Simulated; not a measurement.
# HfH4O4 at 2 levels of theory: results, times and hardware

HfH4O4 has 9 atoms, and is taken here as neutral and with spin multiplicity 1. A geometry optimisation at the PBE0-D4/def2-SVP level (108 basis functions) finished in 17 s, on 4 threads of an Arm Neoverse V2. Every run below took under a minute.

Neighbour distances at the start: Hf–O 1.87 Å, Hf–H 2.39 Å, O–H 0.96 to 0.97 Å. Geometry optimisation, computed with an electronic-structure code. Settings: def2-SVP (108 functions); no search from other starts; core potential. PBE0-D4 took 17 s on 4 threads of an Arm Neoverse V2. Result: energy −351.01619 hartree, HOMO–LUMO gap 8.58 eV.

Another geometry was used too. Neighbour distances: Hf–O 1.87 Å, Hf–H 2.39 Å, O–H 0.96 Å. Single point, computed with an electronic-structure code. Settings: def2-SVP (108 functions); no search from other starts; core potential. r²SCAN-D4 took 1.3 s on 2 threads of an Intel Xeon 6975P-C (Granite Rapids). Result: energy −351.17323 hartree, HOMO–LUMO gap 6.67 eV.

The PBE0-D4 run was launched with `dft run in.yaml --threads 4 --pin off --events-out ev --progress --plain --max-ram 3916MiB`.

Times are wall-clock times, each measured once on a host shared with other jobs, which makes it rough. The times of the program are those of a development build of December 2026. Results belong to these settings; their convergence is not shown here.
